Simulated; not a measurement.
# What r²SCAN and CCSD(T) cost for CHNP

CHNP (SMILES [C]#[N+][PH-]) has 4 atoms, and is taken here as neutral and with spin multiplicity 2. A run at the CCSD(T)/def2-TZVPP level (118 basis functions) took 54 s, on 1 thread of an Arm Neoverse N1. Every run below took under a minute.

Neighbour distances: P–N 1.69 Å, C–N 1.19 Å, P–H 1.43 Å. Single points, run with an electronic-structure code. Settings: unrestricted. Each one ran with 1 thread of an Arm Neoverse N1.

| Method | Basis | Energy (hartree) | Correlation energy (hartree) | Dipole (D) | Wall time | Notes |
| --- | --- | --- | --- | --- | --- | --- |
| PBE0 | def2-TZVPD (126 functions) | −434.53333 | – | 2.83 | 7.5 s | also forces |
| CCSD(T) | def2-TZVPP (118 functions) | −434.12905 | −0.49259 | – | 54 s | 7 frozen orbitals |

No cost ratio is given, since the runs differ in settings.

Another geometry was used too. Neighbour distances: P–N 1.64 Å, C–N 1.18 Å, P–H 1.41 Å. Single point, run with an electronic-structure code. Settings: def2-SVP (51 functions); unrestricted; no search from other starts. r²SCAN-D4 took 3.3 s on 1 thread of an Arm Neoverse N1. Result: energy −434.46591 hartree.

The CCSD(T)/def2-TZVPP run was launched with `dft run input.yaml --threads 1 --pin off --max-ram 2610MiB --events-out events.jsonl --progress --plain --runs-dir runs`.

Each time is the wall time of a single run on a host shared with other jobs, which makes it rough. The program was a development build of December 2026, and later builds may differ in speed. Unless noted, its times include a search for a lower state from other starts. The results hold for the settings shown, and need not be converged.
